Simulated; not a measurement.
Timings for GaGeH3F2: r²SCAN, CCSD(T) and more

GaGeH3F2 (SMILES [F][GaH][GeH2][F]) has 7 atoms, and is taken here as neutral and with spin multiplicity 1. A run at the CCSD(T)/def2-SVP level (107 basis functions) finished in 23 s, on 1 thread of an Intel Xeon at 2.7 GHz. Every run below took under a minute.

Neighbour distances include: Ga–Ge 2.48 Å, Ge–F 1.76 Å, Ga–F 1.77 Å, Ge–H 1.55 Å. Single points, computed with an electronic-structure code. Hardware for each run: 1 thread of an Intel Xeon at 2.7 GHz.

Method   Basis                       Energy (hartree)  Correlation energy (hartree)  HOMO–LUMO gap (eV)  Dipole (D)  Wall time  Notes
PBE0     def2-TZVPD (215 functions)  −4202.80948       –                             6.04                0.16        14 s       also forces
MP2      def2-TZVPP (200 functions)  −4200.39230       −0.98004                      –                   –           9.3 s      20 frozen orbitals
CCSD(T)  def2-SVP (107 functions)    −4199.47448       −0.83513                      –                   –           23 s       20 frozen orbitals

No ratio to PBE0/def2-TZVPD is drawn for MP2/def2-TZVPP or CCSD(T)/def2-SVP, since the runs differ in settings.

Another geometry was used too. Neighbour distances include: Ga–Ge 2.46 Å, Ge–F 1.78 Å, Ga–F 1.76 Å, Ge–H 1.53 Å. Single point, computed with an electronic-structure code. Settings: def2-SVP (107 functions); no search from other starts. r²SCAN-D4 took 3.3 s on 1 thread of an Intel Xeon at 2.7 GHz. Result: energy −4202.64966 hartree, HOMO–LUMO gap 4.37 eV.

The CCSD(T)/def2-SVP run was launched with:
    dft run input.yaml --threads 1 --pin off --max-ram 2610MiB --events-out events.jsonl --progress --plain --runs-dir runs

Each time is the wall time of a single run on a host shared with other jobs, which makes it rough. The times of the program are those of a development build of December 2026. Unless noted, its times include a search for a lower state from other starts. Results belong to these settings; their convergence is not shown here.
